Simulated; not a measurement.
# The cost of calculations on CHBF2O

CHBF2O (SMILES O[C+]=[B-](F)F) has 6 atoms, and is taken here as neutral and with spin multiplicity 1. A run at the r²SCAN-D4/def2-SVP level (75 basis functions) finished in 1.7 s, on 2 threads of an Intel Xeon at 2.5 GHz (Skylake/Cascade Lake).

Neighbour distances: C–O 1.26 Å, B–F 1.34 Å, B–C 1.47 Å, O–H 1.00 Å. Single points, computed with an electronic-structure code. Each one ran with 2 threads of an Intel Xeon at 2.5 GHz (Skylake/Cascade Lake).

| Method | Basis | Energy (hartree) | Wall time | Notes |
| --- | --- | --- | --- | --- |
| r²SCAN-D4 | def2-SVP (75 functions) | −338.04849 | 1.7 s | no search from other starts |
| HF | STO-3G (26 functions) | −332.25429 | 0.27 s |  |

No cost ratio is given, since the runs differ in settings.

The r²SCAN-D4/def2-SVP run was launched with `dft run input.yaml --threads 2 --pin off --max-ram 4350MiB --events-out events.jsonl --progress --plain --runs-dir runs`.

Each time is the wall time of a single run on a shared host, where other jobs can slow it. The program was a development build of December 2026, and later builds may differ in speed. Unless noted, its times include a search for a lower state from other starts. The results hold for the settings shown, and need not be converged.
